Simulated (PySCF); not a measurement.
# B2SiH2Cl2F2 at 5 levels of theory: results, times and hardware

B2SiH2Cl2F2 (SMILES FB(F)[SiH2]B(Cl)Cl) has 9 atoms, and is taken here as neutral and with spin multiplicity 1. An NMR calculation at the PBE0/pcSseg-1 level (150 basis functions) took 13 s in PySCF, on 1 thread of an Arm Neoverse V1.

Neighbour distances: B–Cl 1.75 Å, B–Si 2.02 to 2.03 Å, B–F 1.32 Å, Si–H 1.49 Å. NMR calculations, run with PySCF 2.14.0 (with in-house routines). Settings: pcSseg-1 (150 functions); density fitting. Hardware for each run: 1 thread of an Arm Neoverse V1.

| Method | Mean H shielding (ppm) | HOMO–LUMO gap (eV) | Wall time |
| --- | --- | --- | --- |
| KT3 | 27.86 | 4.10 | 18 s |
| OPBE | 27.56 | 3.99 | 18 s |
| BHandHLYP | 27.98 | 8.21 | 13 s |
| LC-ωPBE | 27.76 | 10.85 | 28 s |
| PBE0 | 27.65 | 6.02 | 13 s |

On like hardware and at like settings, PBE0 took about 0.73 times as long as KT3. A ratio under one can come from fewer iterations or a quieter host.

Each time is the wall time of a single run on a host shared with other jobs, which makes it rough. The results hold for the settings shown, and need not be converged.
